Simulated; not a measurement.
# The cost of calculations on CB2

CB2 has 3 atoms, and is taken here as neutral and with spin multiplicity 5, which need not be its ground state. A run at the CCSDT(Q)/cc-pVTZ level (90 basis functions) took 27 s, on one NVIDIA H100 GPU and 2 threads of an AMD EPYC 7R13 (Zen 3). Every run below took under a minute.

Neighbour distances: B–C 1.36 Å. Single points, computed with an electronic-structure code. Settings: cc-pVTZ (90 functions); unrestricted.

| Method | Energy (hartree) | Correlation energy (hartree) | Wall time | Hardware | Notes |
| --- | --- | --- | --- | --- | --- |
| PBE | −87.33515 | – | 7.5 s | 1 × NVIDIA H100 + 2 threads, AMD EPYC 7R13 (Zen 3) |  |
| B97M-V | −87.49299 | – | 2.9 s | 1 × NVIDIA H100 + 2 threads, AMD EPYC 7R13 (Zen 3) |  |
| r²SCAN | −87.42774 | – | 10 s | 1 × NVIDIA H100 + 2 threads, AMD EPYC 7R13 (Zen 3) | also forces |
| HF | −86.98168 | – | 2.7 s | 1 thread, AMD EPYC 7R13 (Zen 3) |  |
| B3LYP | −87.47251 | – | 2.5 s | 1 × NVIDIA H100 + 2 threads, AMD EPYC 7R13 (Zen 3) |  |
| PBE0 | −87.34966 | – | 2.8 s | 1 × NVIDIA H100 + 2 threads, AMD EPYC 7R13 (Zen 3) | also forces |
| ωB97M-V | −87.42131 | – | 7.0 s | 1 × NVIDIA H100 + 2 threads, AMD EPYC 7R13 (Zen 3) | also forces |
| B2PLYP | −87.37788 | – | 5.0 s | 1 × NVIDIA H100 + 2 threads, AMD EPYC 7R13 (Zen 3) | 3 frozen orbitals |
| RPA@PBE | −87.38769 | −0.42910 | 2.4 s | 1 × NVIDIA H100 + 2 threads, AMD EPYC 7R13 (Zen 3) | 3 frozen orbitals |
| CCSD(T) | −87.23453 | −0.25286 | 5.5 s | 1 × NVIDIA H100 + 2 threads, AMD EPYC 7R13 (Zen 3) | 3 frozen orbitals; also forces |
| CCSDT(Q) | −87.24208 | −0.26040 | 27 s | 1 × NVIDIA H100 + 2 threads, AMD EPYC 7R13 (Zen 3) | 3 frozen orbitals |

No ratio to PBE is drawn for the higher levels, because of different settings or searches for a lower state. CCSDT(Q) lies 7.55 millihartree below CCSD(T). A busy host probably lengthened the run of HF.

The CCSDT(Q) run was launched with `dft run in.yaml --threads 2 --pin off --events-out ev --progress --plain --max-ram 16896MiB --backend cuda --devices 0, --max-vram 18GiB`.

Each time is the wall time of a single run on a host shared with other jobs, which makes it rough. Other jobs may have used the GPU too. The program was a development build of December 2026, and later builds may differ in speed. Unless noted, its times include a search for a lower state from other starts. The results hold for the settings shown, and need not be converged.
